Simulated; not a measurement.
# Timings for C4H9GeN: r²SCAN, CCSD(T) and more

C4H9GeN (SMILES C[CH](C)[GeH2][C]#N) has 15 atoms, and is taken here as neutral and with spin multiplicity 1. A run at the CCSD(T)/def2-SVP level (147 basis functions) finished in 34 s, on 4 threads of an Arm Neoverse V1. Every run below took under a minute.

Neighbour distances include: Ge–C 1.95 to 1.98 Å, C–N 1.16 Å, C–C 1.53 Å, Ge–H 1.54 Å. Single points, computed with an electronic-structure code. Each one ran with 4 threads of an Arm Neoverse V1.
- MP2 (def2-TZVPP, 329 functions; 14 frozen orbitals): 9.0 s; energy −2287.73403 hartree, correlation energy −1.12777 hartree
- CCSD(T) (def2-SVP, 147 functions; 14 frozen orbitals): 34 s; energy −2287.13589 hartree, correlation energy −1.03141 hartree

No ratio is drawn from the two times, since the runs differ in settings.

Another geometry was used too. Neighbour distances include: Ge–C 1.92 to 2.00 Å, C–N 1.15 Å, C–C 1.52 Å, Ge–H 1.50 Å. Single point, run with an electronic-structure code. Settings: def2-SVP (147 functions); no search from other starts. r²SCAN-D4 took 2.0 s on 4 threads of an Arm Neoverse V1. Result: energy −2289.02647 hartree.

The CCSD(T)/def2-SVP run was launched with `dft run input.yaml --threads 4 --pin off --max-ram 7830MiB --events-out events.jsonl --progress --plain --runs-dir runs`.

Times are wall-clock times, each measured once on a host shared with other jobs, which makes it rough. The program was a development build of December 2026, and later builds may differ in speed. Unless noted, its times include a search for a lower state from other starts. Results belong to these settings; their convergence is not shown here.
